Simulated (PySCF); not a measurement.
# Timings for C5H9FO3: BP86 and PBE0

C5H9FO3 (SMILES COCCC(F)C(=O)O) has 18 atoms, and is taken here as neutral and with spin multiplicity 1. An NMR calculation at the PBE0/pcSseg-1 level (198 basis functions) finished in 29 s in PySCF, on 1 thread of an AMD EPYC 7B13 (Zen 3).

Neighbour distances include: C–F 1.38 Å, C–O 1.20 to 1.41 Å, C–C 1.53 Å, O–H 0.97 Å. NMR calculations, computed with PySCF 2.14.0 (with in-house routines). Settings: pcSseg-1 (198 functions); density fitting. Each run used 1 thread of an AMD EPYC 7B13 (Zen 3).
- BP86 (also field gradients): 50 s; mean C shielding 94.3 ppm, mean H shielding 28.05 ppm, HOMO–LUMO gap 5.19 eV
- PBE0: 29 s; mean C shielding 100.5 ppm, mean H shielding 28.13 ppm, HOMO–LUMO gap 7.89 eV

No ratio is drawn from the two times, since the runs differ in settings.

Each time is the wall time of a single run on a shared host, where other jobs can slow it. The results hold for the settings shown, and need not be converged.
